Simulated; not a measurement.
# CH8GaNO3: results and run times by method

CH8GaNO3 has 14 atoms, and is taken here with a charge of +1 and with spin multiplicity 2. A run at the B2PLYP/aug-cc-pVDZ level (223 basis functions) needed 87 s, on 4 threads of an Arm Neoverse V2. Every run below took under five minutes.

Neighbour distances include: Ga–O 1.81 Å, Ga–N 2.07 Å, C–N 1.47 Å, O–H 0.96 Å. Single points, run with an electronic-structure code. Settings: unrestricted. Each run used 4 threads of an Arm Neoverse V2.
- r²SCAN+rVV10 (def2-TZVPD, 320 functions): 2.0 min; energy −2247.83244 hartree
- B2PLYP (aug-cc-pVDZ, 223 functions; 14 frozen orbitals; also forces): 87 s; energy −2247.27792 hartree

No cost ratio is given, since the runs differ in settings.

Another geometry was used too. Neighbour distances include: Ga–O 1.77 to 1.82 Å, Ga–N 2.00 Å, C–N 1.52 Å, O–H 0.78 to 0.93 Å. The geometry need not be a minimum. Single point with forces, computed with an electronic-structure code. Settings: STO-3G (51 functions); unrestricted; density fitting. ωB97X took 26 s on 4 threads of an Arm Neoverse V2. Result: energy −2220.97544 hartree.

The B2PLYP/aug-cc-pVDZ run was launched with `dft run in.yaml --threads 4 --pin off --events-out ev --progress --plain --max-ram 11315MiB`.

Each time is the wall time of a single run on a shared host, where other jobs can slow it. The program was a development build of December 2026, and later builds may differ in speed. Unless noted, its times include a search for a lower state from other starts. Results belong to these settings; their convergence is not shown here.
